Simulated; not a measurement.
ZrTi2O6: results and run times by method

The system is a crystal of composition ZrTi2O6. A run at the r²SCAN level (9 atoms, 12×12×4 k mesh) needed 6.6 min, on 1 thread of an Intel Xeon at 2.5 GHz (Skylake/Cascade Lake). Every run below took under ten minutes.

Cell: 9 atoms, space group P-3m1, edges of 3.520, 3.520 and 8.395 Å, angles of 90°, 90° and 120°, 10.01 Å³ per atom. Single points with forces, stress, bands on a path, DOS, Bader charges, populations and fields on a grid, run with an electronic-structure code. Settings: a 12×12×4 k mesh; no spin polarisation. Hardware for each run: 1 thread of an Intel Xeon at 2.5 GHz (Skylake/Cascade Lake).

Method  Basis        Gap (eV)  Pressure (GPa)  Largest force (eV/Å)  Wall time
PBE     PAW, 420 eV  1.57      0.0             0.007                 4.9 min
r²SCAN  PAW, 500 eV  1.92      −5.2            0.056                 6.6 min

No ratio is drawn from the two times, since the runs differ in settings.

The r²SCAN run was launched with:
    dft run input.yaml --threads 1 --pin off --max-ram 2560MiB --backend cpu --events-out ev --progress --plain --runs-dir out

Times are wall-clock times, each measured once on a host shared with other jobs, which makes it rough. The times of the program are those of a development build of December 2026. Gaps are read on the k mesh, which can miss the band edges. The results hold for the settings shown, and need not be converged.
